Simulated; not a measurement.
How long does LC-ωPBE take for CH7GaSSi?

CH7GaSSi (SMILES C[SiH2][S][GaH2]) has 11 atoms, and is taken here as neutral and with spin multiplicity 3, which need not be its ground state. A run at the LC-ωPBE/cc-pVTZ-DK level (239 basis functions) finished in 18 s, on 2 threads of an AMD EPYC 7R13 (Zen 3). Every run below took under a minute.

Neighbour distances include: Ga–S 2.20 Å, Si–S 2.14 Å, Si–C 1.86 Å, Ga–H 1.56 Å. Single point with forces, run with an electronic-structure code. Settings: cc-pVTZ-DK (239 functions); unrestricted; density fitting. LC-ωPBE took 18 s on 2 threads of an AMD EPYC 7R13 (Zen 3). Result: energy −2675.08762 hartree, dipole 5.39 D.

Another geometry was used too. Neighbour distances include: Ga–S 2.04 Å, Si–S 2.17 Å, Si–C 1.96 Å, Ga–H 1.38 to 1.73 Å. The geometry need not be a minimum. Single point with forces, computed with an electronic-structure code. Settings: aug-cc-pVDZ (176 functions); unrestricted. PBEsol took 20 s on 2 threads of an AMD EPYC 7R13 (Zen 3). Result: energy −2651.16182 hartree, dipole 3.00 D.

The LC-ωPBE/cc-pVTZ-DK run was launched with:
    dft run in.yaml --threads 2 --pin off --events-out ev --progress --plain --max-ram 32768MiB --backend cpu

Times are wall-clock times, each measured once on a shared host, where other jobs can slow it. The program was a development build of December 2026, and later builds may differ in speed. Unless noted, its times include a search for a lower state from other starts. The results hold for the settings shown, and need not be converged.
